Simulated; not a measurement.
# Timings for Cu6: PBE, PBE0 and more

Cu6 has 6 atoms, and is taken here as neutral and with spin multiplicity 3, which need not be its ground state. A run at the PBE0-D4/def2-SVP level (186 basis functions) took 65 s, on 4 threads of an Intel Xeon Platinum 8175M (Skylake).

Neighbour distances: Cu–Cu 2.30 to 2.44 Å. Single points, computed with an electronic-structure code. Settings: def2-SVP (186 functions); unrestricted; no search from other starts. Hardware for each run: 4 threads of an Intel Xeon Platinum 8175M (Skylake).

| Method | Energy (hartree) | Wall time | Notes |
| --- | --- | --- | --- |
| PBE-D4 | −9840.29882 | 27 s | started from an earlier run |
| r²SCAN-D4 | −9841.68942 | 67 s | started from an earlier run |
| PBE0-D4 | −9840.27606 | 65 s |  |

No ratio to PBE-D4 is drawn for r²SCAN-D4 or PBE0-D4, because of different settings or a start from an earlier run.

The PBE0-D4 run was launched with `dft run in.yaml --threads 4 --pin off --events-out ev --progress --plain --max-ram 4787MiB`.

Each time is the wall time of a single run on a host shared with other jobs, which makes it rough. The times of the program are those of a development build of December 2026. Results belong to these settings; their convergence is not shown here.
